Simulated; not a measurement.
# Timings for CH3AlClF: PBE, CCSD(T) and more

CH3AlClF has 7 atoms, and is taken here as neutral and with spin multiplicity 1. A run at the CCSD(T)/def2-TZVPP level (188 basis functions) needed 50 s, on 2 threads of an Arm Neoverse V2. Every run below took under a minute.

Neighbour distances include: Al–Cl 2.10 Å, Al–F 1.97 Å, Al–C 1.93 Å, C–F 1.53 Å. Single points, computed with an electronic-structure code. Settings: def2-TZVPP (188 functions). Each one ran with 2 threads of an Arm Neoverse V2.
- PBE-D4: 2.0 s; energy −842.04005 hartree
- r²SCAN-D4: 4.4 s; energy −842.39338 hartree
- B3LYP-D4: 2.6 s; energy −842.56319 hartree
- PBE0-D4: 2.9 s; energy −842.10468 hartree, HOMO–LUMO gap 7.67 eV
- ωB97M-V: 9.0 s; energy −842.43001 hartree
- CCSD(T) (12 frozen orbitals): 50 s; energy −841.35287 hartree, correlation energy −0.74911 hartree

With matching settings and hardware, r²SCAN-D4 took about 2.2 times as long as PBE-D4, ωB97M-V about 4.4 times and CCSD(T) about 24 times.

The CCSD(T) run was launched with `dft run in.yaml --threads 2 --pin off --events-out ev --progress --plain --max-ram 4352MiB`.

Times are wall-clock times, each measured once on a host shared with other jobs, which makes it rough. The times of the program are those of a development build of December 2026. Unless noted, its times include a search for a lower state from other starts. Results belong to these settings; their convergence is not shown here.
